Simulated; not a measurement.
# What LDA and CCSD(T) cost for CH4BFN2

CH4BFN2 (SMILES N=C(N)BF) has 9 atoms, and is taken here as neutral and with spin multiplicity 1. A run at the CCSD(T)/def2-TZVPP level (211 basis functions) needed 91 s, on 2 threads of an AMD EPYC 7B13 (Zen 3). Every run below took under five minutes.

Neighbour distances include: B–F 1.32 Å, C–N 1.28 to 1.36 Å, B–C 1.57 Å, N–H 1.00 to 1.02 Å. Single points, run with an electronic-structure code. Each run used 2 threads of an AMD EPYC 7B13 (Zen 3).

| Method | Basis | Energy (hartree) | Correlation energy (hartree) | HOMO–LUMO gap (eV) | Dipole (D) | Wall time | Notes |
| --- | --- | --- | --- | --- | --- | --- | --- |
| LDA | def2-TZVPP (211 functions) | −272.69896 | – | 3.04 | – | 1.5 s |  |
| BLYP-D4 | def2-TZVPP (211 functions) | −274.81833 | – | 3.15 | – | 2.4 s |  |
| B97M-V | def2-TZVPP (211 functions) | −274.82565 | – | 3.64 | – | 7.5 s |  |
| r²SCAN-D4 | def2-TZVPP (211 functions) | −274.72873 | – | 3.61 | 1.70 | 4.6 s | also forces |
| HSE06-D4 | def2-TZVPP (211 functions) | −274.55454 | – | 4.54 | – | 3.0 s |  |
| PBE0-D4 | def2-TZVPP (211 functions) | −274.56832 | – | 5.32 | – | 2.8 s |  |
| ωB97X-V | def2-TZVPP (211 functions) | −274.78149 | – | 9.91 | – | 7.5 s |  |
| PBE-QIDH | def2-TZVPP (211 functions) | −274.52376 | – | – | – | 5.5 s | 5 frozen orbitals |
| MP2 | def2-QZVPP (405 functions) | −274.37807 | −0.98436 | – | – | 20 s | 5 frozen orbitals |
| RPA@PBE | def2-TZVPP (211 functions) | −274.76372 | −1.43883 | – | – | 6.0 s | 5 frozen orbitals |
| CCSD(T) | def2-TZVPP (211 functions) | −274.35407 | −0.97315 | – | – | 91 s | 5 frozen orbitals |

On like hardware and at like settings, PBE-QIDH/def2-TZVPP took about 3.7 times as long as LDA/def2-TZVPP, RPA@PBE/def2-TZVPP about 4.0 times and CCSD(T)/def2-TZVPP about 60 times. No ratio to LDA/def2-TZVPP is drawn for r²SCAN-D4/def2-TZVPP or MP2/def2-QZVPP, since the runs differ in settings.

Neighbour distances at the start include: B–F 1.30 Å, C–N 1.27 to 1.37 Å, B–C 1.58 Å, N–H 1.00 to 1.02 Å. Geometry optimisation, run with an electronic-structure code. Settings: def2-TZVP (179 functions). PBE0-D4 took 49 s on one NVIDIA H100 GPU and 2 threads of an AMD EPYC 7R13 (Zen 3). Result: energy −274.55892 hartree, dipole 4.17 D.

The CCSD(T)/def2-TZVPP run was launched with `dft run in.yaml --threads 2 --pin off --events-out ev --progress --plain --max-ram 4352MiB`.

Times are wall-clock times, each measured once on a shared host, where other jobs can slow it. Other jobs may have used the GPU too. The times of the program are those of a development build of December 2026. Unless noted, its times include a search for a lower state from other starts. The results hold for the settings shown, and need not be converged.
